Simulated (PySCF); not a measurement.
# What PBE0 and B3LYP cost for C4H11NOSi2

C4H11NOSi2 (SMILES CC(C#N)O[SiH2]C[SiH3]) has 19 atoms, and is taken here as neutral and with spin multiplicity 1. A TDDFT calculation at the B3LYP/def2-SVPD level (259 basis functions) finished in 41 s in PySCF, on 1 thread of an Intel Xeon 6975P-C (Granite Rapids). Every run below took under a minute.

Neighbour distances include: Si–O 1.68 Å, Si–C 1.86 to 1.89 Å, C–O 1.40 Å, C–N 1.16 Å. TDDFT calculation with polarisability, computed with PySCF 2.14.0 (with in-house routines). Settings: def2-SVPD (259 functions); density fitting; continuum solvent, dimethylsulfoxide. B3LYP (6 singlets) took 41 s on 1 thread of an Intel Xeon 6975P-C (Granite Rapids). Result: lowest singlet excitation 6.78 eV, HOMO–LUMO gap 7.81 eV.

The geometry is the same as above. NMR calculation, computed with PySCF 2.14.0 (with in-house routines). Settings: pcSseg-1 (205 functions); density fitting; continuum solvent, dimethylsulfoxide. PBE0 took 26 s on 1 thread of an Intel Xeon 6975P-C (Granite Rapids). Result: mean C shielding 133.1 ppm, mean H shielding 28.35 ppm, HOMO–LUMO gap 8.39 eV.

Times are wall-clock times, each measured once on a host shared with other jobs, which makes it rough. The results hold for the settings shown, and need not be converged.
